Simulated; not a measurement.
# The cost of calculations on Ba8YSn7O24

The system is a supercell of composition Ba8YSn7O24. A run at the HSE06 level (40 atoms, 1×1×1 shifted k mesh) took 33 s, on one NVIDIA GB300 GPU and 8 threads of an Arm Neoverse V2.

Cell: 40 atoms, edges of 8.244 Å, angles of 90°, 14.01 Å³ per atom. Single points with forces, populations and analysis of states, computed with an electronic-structure code. Settings: a 1×1×1 shifted k mesh; spin-polarised; symmetry off. Each run used one NVIDIA GB300 GPU and 8 threads of an Arm Neoverse V2.

| Method | Basis | Gap (eV) | Largest force (eV/Å) | Net moment (μB) | Wall time |
| --- | --- | --- | --- | --- | --- |
| r²SCAN | PAW, 500 eV | 0.09 | 0.283 | 1.00 | 6.5 s |
| HSE06 | PAW, 420 eV | 0.44 | 0.275 | 1.00 | 33 s |

No cost ratio is given, since the runs differ in settings. At one k point in this cell, the results of HSE06 may be off.

The HSE06 run was launched with `dft run in.yaml --threads 8 --pin off --max-ram 118750MiB --runs-dir r --events-out ev --progress --plain --backend cuda --devices 0,`.

Each time is the wall time of a single run on a host shared with other jobs, which makes it rough. Other jobs may have used the GPU too. The program was a development build of December 2026, and later builds may differ in speed. With spin, its times can include a search for a lower state. Gaps lie between the cell's highest filled and lowest empty level on the k mesh. The 1×1×1 mesh is coarse, and a denser one would cost more. The results hold for the settings shown, and need not be converged.
